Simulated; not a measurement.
# Ti27N28H3: results and run times by method

The system is a slab of composition Ti27N28H3. A run at the r²SCAN+rVV10 level (58 atoms, 3×3×1 k mesh) finished in 14 s, on one NVIDIA H100 GPU and 4 threads of an AMD EPYC 7R13 (Zen 3). Every run below took under a minute.

Cell: 58 atoms, edges of 8.994, 8.994 and 19.740 Å, angles of 90°. Single points with forces, computed with an electronic-structure code. Settings: a 3×3×1 k mesh; no spin polarisation. Each run used one NVIDIA H100 GPU and 4 threads of an AMD EPYC 7R13 (Zen 3).
- LDA (plane waves to 420 eV with PAW): 5.4 s; no gap, largest force 2.607 eV/Å
- revPBE-D3(BJ) (plane waves to 420 eV with PAW): 7.4 s; no gap, largest force 2.484 eV/Å
- r²SCAN+rVV10 (plane waves to 500 eV with PAW): 14 s; no gap, largest force 2.259 eV/Å

No ratio to LDA is drawn for r²SCAN+rVV10, since the runs differ in settings. The forces show that the atoms are well away from equilibrium.

Each time is the wall time of a single run on a shared host, where other jobs can slow it. Other jobs may have used the GPU too. The program was a development build of December 2026, and later builds may differ in speed. The results hold for the settings shown, and need not be converged.
